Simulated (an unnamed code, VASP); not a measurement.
# CuO2: results and run times by method

The system is a periodic cell of composition CuO2. A run at the PBE0 level (3 atoms, 8×4×4 k mesh) took 88 s in the unnamed code, on one NVIDIA H100 GPU and 2 threads of an AMD EPYC 7R13 (Zen 3).

Cell: 3 atoms, edges of 2.748, 5.784 and 5.851 Å, angles of 86.8°, 76.4° and 76.3°, 29.27 Å³ per atom. Single points with forces and stress, computed with the unnamed code. Settings: no spin polarisation.

| Method | Basis | k mesh | Gap (eV) | Pressure (GPa) | Largest force (eV/Å) | Wall time | Hardware | Notes |
| --- | --- | --- | --- | --- | --- | --- | --- | --- |
| PBE | PAW, 420 eV | 9×4×4 | none | −1.4 | 0.831 | 7.8 s | 2 threads, Arm Neoverse V1 |  |
| r²SCAN | PAW, 500 eV | 10×5×5 | none | −3.4 | 1.288 | 53 s | 2 threads, Intel Xeon Platinum 8259CL (Cascade Lake) | also bands on a path and fields on a grid |
| HF | PAW, 420 eV | 5×3×3 | none | −4.6 | 1.949 | 2.8 min | 1 × NVIDIA H100 + 2 threads, AMD EPYC 7R13 (Zen 3) | also fields on a grid |
| PBE0 | PAW, 420 eV | 8×4×4 | none | −3.8 | 1.712 | 88 s | 1 × NVIDIA H100 + 2 threads, AMD EPYC 7R13 (Zen 3) |  |
| r²SCAN0 | PAW, 500 eV | 5×3×3 | none | −5.2 | 1.730 | 37 s | 1 × NVIDIA H100 + 2 threads, AMD EPYC 7R13 (Zen 3) |  |
| r²SCANh | PAW, 500 eV | 5×3×3 | none | −4.1 | 1.379 | 18 s | 1 × NVIDIA H100 + 2 threads, AMD EPYC 7R13 (Zen 3) |  |

No ratio to PBE is drawn for the higher levels, since the runs differ in hardware and settings. The forces show that the atoms are well away from equilibrium.

The cell is the same as above. Single points with forces and stress, computed with VASP 6.6.1. Settings: no spin polarisation.

| Method | Basis | k mesh | Gap (eV) | Pressure (GPa) | Largest force (eV/Å) |
| --- | --- | --- | --- | --- | --- |
| PBE | PAW (Cu, O), 600 eV | 10×5×5 | none | −1.0 | 0.832 |
| r²SCAN | PAW (Cu, O), 660 eV | 6×3×3 | none | −2.9 | 1.139 |
| r²SCAN0 | PAW (Cu, O), 580 eV | 6×3×3 | none | −4.3 | 1.878 |

The forces show that the atoms are well away from equilibrium.

Each step of the r²SCAN0 (VASP) run was launched with `mpirun -np 1 vasp_std > vasp.out`.

Times are wall-clock times, each measured once on a shared host, where other jobs can slow it. Other jobs may have used the GPU too. The times of the unnamed code are those of a development build of December 2026. The 5×3×3 mesh is coarse, and a denser one would cost more. Results belong to these settings; their convergence is not shown here.
